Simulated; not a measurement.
# The cost of calculations on C4H6Br2

C4H6Br2 (SMILES BrC1(Br)CCC1) has 12 atoms, and is taken here as neutral and with spin multiplicity 1. A run at the CCSD(T)/def2-SVP level (150 basis functions) took 69 s, on 2 threads of an Arm Neoverse V2. Every run below took under five minutes.

Neighbour distances: C–Br 1.94 to 1.95 Å, C–C 1.53 to 1.54 Å, C–H 1.10 Å. Single points, run with an electronic-structure code. Hardware for each run: 2 threads of an Arm Neoverse V2.
- MP2 (def2-TZVPP, 304 functions; 22 frozen orbitals): 14 s; energy −5301.05211 hartree, correlation energy −1.23542 hartree
- CCSD(T) (def2-SVP, 150 functions; 22 frozen orbitals): 69 s; energy −5300.11000 hartree, correlation energy −1.09485 hartree

No ratio is drawn from the two times, since the runs differ in settings.

Another geometry was used too. Neighbour distances: C–Br 1.96 Å, C–C 1.53 to 1.54 Å, C–H 1.09 Å. Single point, run with an electronic-structure code. Settings: def2-SVP (150 functions); no search from other starts. r²SCAN-D4 took 3.6 s on 2 threads of an Arm Neoverse V2. Result: energy −5303.47466 hartree, HOMO–LUMO gap 5.24 eV.

The CCSD(T)/def2-SVP run was launched with `dft run input.yaml --threads 2 --pin off --max-ram 5220MiB --events-out events.jsonl --progress --plain --runs-dir runs`.

Times are wall-clock times, each measured once on a host shared with other jobs, which makes it rough. The times of the program are those of a development build of December 2026. Unless noted, its times include a search for a lower state from other starts. Results belong to these settings; their convergence is not shown here.
